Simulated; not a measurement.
# C2H3FSi at 6 levels of theory: results, times and hardware

C2H3FSi has 7 atoms, and is taken here as neutral and with spin multiplicity 1. A run at the CCSD(T)/def2-TZVPP level (177 basis functions) needed 48 s, on 2 threads of an Arm Neoverse V2. Every run below took under a minute.

Neighbour distances: Si–C 1.72 to 1.90 Å, C–F 1.31 Å, Si–H 1.49 Å, C–H 1.08 to 1.09 Å. Single points, computed with an electronic-structure code. Settings: def2-TZVPP (177 functions). Each one ran with 2 threads of an Arm Neoverse V2.
- PBE-D4: 2.4 s; energy −466.90984 hartree
- r²SCAN-D4: 4.7 s; energy −467.13099 hartree
- B3LYP-D4: 2.6 s; energy −467.27979 hartree
- PBE0-D4: 2.6 s; energy −466.93108 hartree, HOMO–LUMO gap 3.05 eV
- ωB97M-V: 8.0 s; energy −467.16434 hartree
- CCSD(T) (8 frozen orbitals): 48 s; energy −466.47494 hartree, correlation energy −0.73256 hartree

At the same numerical settings on the same kind of machine, r²SCAN-D4 took about 2.0 times as long as PBE-D4, ωB97M-V about 3.4 times and CCSD(T) about 20 times.

The CCSD(T) run was launched with `dft run in.yaml --threads 2 --pin off --events-out ev --progress --plain --max-ram 4352MiB`.

Times are wall-clock times, each measured once on a host shared with other jobs, which makes it rough. The program was a development build of December 2026, and later builds may differ in speed. Unless noted, its times include a search for a lower state from other starts. Results belong to these settings; their convergence is not shown here.
